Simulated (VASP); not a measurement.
# The cost of calculations on K2Ni

The system is a crystal of composition K2Ni. A run at the r²SCAN level (3 atoms, 12×12×14 k mesh) finished in 22 min in VASP, with 1 MPI rank on an AMD EPYC (Zen 5).

Cell: 3 atoms, space group P6/mmm, edges of 5.660, 5.660 and 3.405 Å, angles of 90°, 90° and 120°, 31.49 Å³ per atom. Single points with forces and stress, run with VASP 6.6.1. Settings: a 12×12×14 k mesh; no spin polarisation. Each run used 1 MPI rank on an AMD EPYC (Zen 5).
- PBE (plane waves to 520 eV with PAW (K_sv, Ni)): 5.6 min; no gap, pressure 0.0 GPa
- r²SCAN (plane waves to 660 eV with PAW (K_sv, Ni)): 22 min; no gap, pressure −0.7 GPa

No ratio is drawn from the two times, since the runs differ in settings. The time of r²SCAN includes a first step with PBE, which took 4.0 min.

Each step of the r²SCAN run was launched with `mpirun -np 1 vasp_std > vasp.out`.

Times are wall-clock times, each measured once on a shared host, where other jobs can slow it. Results belong to these settings; their convergence is not shown here.
